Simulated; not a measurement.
# What PBE and CCSDT(Q) cost for GeP2H

GeP2H has 4 atoms, and is taken here as neutral and with spin multiplicity 4, which need not be its ground state. A run at the CCSDT(Q)/cc-pVDZ level (68 basis functions) took 4.9 min, on 1 thread of an Arm Neoverse N1. Every run below took under ten minutes.

Neighbour distances: Ge–P 2.19 to 2.29 Å, P–H 1.42 Å. Single points, computed with an electronic-structure code. Settings: cc-pVDZ (68 functions). Each one ran with 1 thread of an Arm Neoverse N1.

| Method | Energy (hartree) | Correlation energy (hartree) | Dipole (D) | Wall time | Notes |
| --- | --- | --- | --- | --- | --- |
| LDA | −2754.50497 | – | – | 9.5 s | unrestricted |
| PBE | −2759.57034 | – | – | 16 s | unrestricted |
| r²SCAN | −2760.13547 | – | 1.22 | 35 s | unrestricted; also forces |
| HF | −2757.34502 | – | – | 20 s | unrestricted |
| B3LYP | −2760.27413 | – | – | 11 s | unrestricted |
| PBE0 | −2759.67579 | – | 1.24 | 14 s | unrestricted; also forces |
| ωB97M-V | −2760.02912 | – | 1.21 | 67 s | unrestricted; also forces |
| B2PLYP | −2759.50934 | – | – | 14 s | 24 frozen orbitals; unrestricted |
| MP2 | −2757.61095 | −0.26594 | – | 28 s | 19 frozen orbitals; unrestricted; also forces |
| RPA@PBE | −2757.79178 | −0.50033 | – | 25 s | 24 frozen orbitals; unrestricted |
| CCSD(T) | −2757.66042 | −0.33408 | – | 53 s | 24 frozen orbitals; restricted open-shell; no search from other starts; also forces |
| CCSDT(Q) | −2757.66456 | −0.31954 | – | 4.9 min | 24 frozen orbitals; unrestricted |

No ratio to PBE is drawn for the higher levels, because of different settings or searches for a lower state. ⟨S²⟩ of the unrestricted determinant reaches 4.17, against 3.75 for a pure spin state. The T1 diagnostic reaches 0.058, so coupled cluster is less dependable here than usual.

The CCSDT(Q) run was launched with `dft run in.yaml --threads 1 --pin off --events-out ev --progress --plain --max-ram 2393MiB`.

Times are wall-clock times, each measured once on a shared host, where other jobs can slow it. The times of the program are those of a development build of December 2026. Unless noted, its times include a search for a lower state from other starts. The results hold for the settings shown, and need not be converged.
